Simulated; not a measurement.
# C10H5F3O3W: results and run times by method

C10H5F3O3W has 22 atoms, and is taken here with a charge of −1 and with spin multiplicity 2. A run at the PBE-QIDH/def2-TZVP level (566 basis functions) finished in 7.5 s, on one NVIDIA H100 GPU and 2 threads of an AMD EPYC 7R13 (Zen 3), building on an earlier run. Every run below took under a minute.

Neighbour distances include: W–C 1.99 to 2.39 Å, C–F 1.35 to 1.36 Å, C–O 1.17 Å, C–C 1.43 to 1.51 Å. Single points, run with an electronic-structure code. Settings: def2-TZVP (566 functions); unrestricted; no search from other starts; density fitting; core potential. Each one ran with one NVIDIA H100 GPU and 2 threads of an AMD EPYC 7R13 (Zen 3).

| Method | Energy (hartree) | Wall time | Notes |
| --- | --- | --- | --- |
| PBE-D4 | −976.00283 | 8.5 s | started from an earlier run |
| r²SCAN-D4 | −976.51281 | 12 s | started from an earlier run |
| LC-ωPBE | −976.28215 | 11 s | started from an earlier run |
| PBE0-D4 | −975.93270 | 12 s |  |
| r²SCAN0-D4 | −976.30478 | 13 s | started from an earlier run |
| PBE-QIDH | −975.65561 | 7.5 s | 16 frozen orbitals; started from an earlier run |

No ratio to PBE-D4 is drawn for the higher levels, because of different settings or a start from an earlier run. The highest filled level lies above zero in at least one run, where the extra charge is then held only by the finite basis. A busy host probably lengthened the run of PBE0-D4.

The PBE-QIDH run was launched with `dft run in.yaml --threads 2 --pin off --events-out ev --progress --plain --max-ram 22528MiB --backend cuda --devices 0, --max-vram 18GiB`.

Times are wall-clock times, each measured once on a host shared with other jobs, which makes it rough. Other jobs may have used the GPU too. The times of the program are those of a development build of December 2026. Results belong to these settings; their convergence is not shown here.
